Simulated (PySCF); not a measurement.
# C4N4S4Si: results and run times by method

C4N4S4Si (SMILES S=C=N[Si](N=C=S)(N=C=S)N=C=S) has 13 atoms, and is taken here as neutral and with spin multiplicity 1. An NMR calculation at the PBE0/pcSseg-1 level (256 basis functions) took 35 s in PySCF, on 2 threads of an AMD EPYC 9R45 (Zen 5). Every run below took under a minute.

Neighbour distances: C–S 1.57 Å, Si–N 1.70 Å, C–N 1.20 Å. NMR calculations, computed with PySCF 2.14.0 (with in-house routines). Settings: pcSseg-1 (256 functions); density fitting. Each run used 2 threads of an AMD EPYC 9R45 (Zen 5).

| Method | Mean C shielding (ppm) | HOMO–LUMO gap (eV) | Wall time | Notes |
| --- | --- | --- | --- | --- |
| KT2 | 52.2 | 4.23 | 25 s |  |
| PBE0 | 37.2 | 6.11 | 35 s | also field gradients and fields on a grid |

No ratio is drawn from the two times, since the runs differ in settings.

Each time is the wall time of a single run on a shared host, where other jobs can slow it. Results belong to these settings; their convergence is not shown here.
